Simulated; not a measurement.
What PBE and r²SCANh cost for WH3ClF4

WH3ClF4 has 9 atoms, and is taken here as neutral and with spin multiplicity 1. A geometry optimisation at the r²SCANh/def2-SVP level (121 basis functions) took 34 s, on 4 threads of an Arm Neoverse V1. Every run below took under a minute.

Neighbour distances at the start: W–Cl 2.37 Å, W–F 1.84 to 1.85 Å, W–H 1.70 Å, H–H 0.72 Å. No bond of normal length joins WHClF4 and H2, which come within 2.55 Å. Geometry optimisation, computed with an electronic-structure code. Settings: def2-SVP (121 functions); core potential. r²SCANh took 34 s on 4 threads of an Arm Neoverse V1. Result: energy −927.96218 hartree, dipole 0.48 D.

Neighbour distances at the start: W–Cl 2.31 Å, W–F 1.86 to 1.88 Å, W–H 1.70 Å, H–H 0.72 Å. No bond of normal length joins WHClF4 and H2, which come within 2.13 Å. Geometry optimisation, computed with an electronic-structure code. Settings: def2-SVP (121 functions); core potential. PBE-D4 took 22 s on 4 threads of an Arm Neoverse V2. Result: energy −927.67137 hartree, dipole 0.87 D.

The r²SCANh run was launched with:
    dft run input.yaml --threads 4 --pin off --max-ram 5120MiB --backend cpu --events-out ev --progress --plain --runs-dir out

Times are wall-clock times, each measured once on a shared host, where other jobs can slow it. The times of the program are those of a development build of December 2026. Unless noted, its times include a search for a lower state from other starts. The results hold for the settings shown, and need not be converged.
